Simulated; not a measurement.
Timings for BaFe2Al9: PBE, r²SCAN and more

The system is a crystal of composition BaFe2Al9. A relaxation of cell and atoms at the r²SCAN level (12 atoms, 6×6×10 k mesh) needed 2.8 min, on 4 threads of an Arm Neoverse N1.

Starting cell: 12 atoms, space group P6/mmm, edges of 8.002, 8.002 and 3.945 Å, angles of 90°, 90° and 120°, 18.23 Å³ per atom. Relaxations of cell and atoms, run with an electronic-structure code. Settings: a 6×6×10 k mesh; no spin polarisation. Hardware for each run: 4 threads of an Arm Neoverse N1.

Method      Basis        Relaxed volume (Å³/atom)  Gap (eV)  Wall time
PBE-D3(BJ)  PAW, 420 eV  17.59                     none      65 s
PBEsol      PAW, 420 eV  17.74                     none      67 s
r²SCAN      PAW, 500 eV  17.97                     none      2.8 min

No ratio to PBE-D3(BJ) is drawn for r²SCAN, since the runs differ in settings.

The r²SCAN run was launched with:
    dft run input.yaml --threads 4 --pin off --max-ram 10240MiB --backend cpu --events-out ev --progress --plain --runs-dir out

Each time is the wall time of a single run on a shared host, where other jobs can slow it. The program was a development build of December 2026, and later builds may differ in speed. Results belong to these settings; their convergence is not shown here.
